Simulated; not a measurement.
# Pb31S33 at 2 levels of theory: results, times and hardware

The system is a supercell of composition Pb31S33 with a charge of −2 per cell. A run at the HSE06 level (64 atoms, 1×1×1 shifted k mesh) took 31 s, on one NVIDIA GB200 GPU and 8 threads of an Arm Neoverse V2.

Cell: 64 atoms, edges of 11.800 Å, angles of 90°, 25.67 Å³ per atom. Single point with forces, populations and analysis of states, run with an electronic-structure code. Settings: plane waves to 420 eV with PAW; a 1×1×1 shifted k mesh; no spin polarisation; symmetry off. HSE06 took 31 s on one NVIDIA GB200 GPU and 8 threads of an Arm Neoverse V2. Result: gap 1.99 eV, largest force 0.335 eV/Å.

Starting cell: 64 atoms, edges of 11.800 Å, angles of 90°, 25.67 Å³ per atom. Its atoms' positions may differ from those above. Relaxation of the atoms, run with an electronic-structure code. Further output: populations. Settings: plane waves to 420 eV with PAW; a 1×1×1 shifted k mesh; no spin polarisation; symmetry off. PBEsol took 11 s on one NVIDIA GB200 GPU and 8 threads of an Arm Neoverse V2. Result: gap 1.27 eV.

The HSE06 run was launched with `dft run in.yaml --threads 8 --pin off --max-ram 118750MiB --runs-dir r --events-out ev --progress --plain --backend cuda --devices 0, --max-vram 170GiB`.

Times are wall-clock times, each measured once on a host shared with other jobs, which makes it rough. Other jobs may have used the GPU too. The program was a development build of December 2026, and later builds may differ in speed. Gaps lie between the cell's highest filled and lowest empty level on the k mesh. Results belong to these settings; their convergence is not shown here.
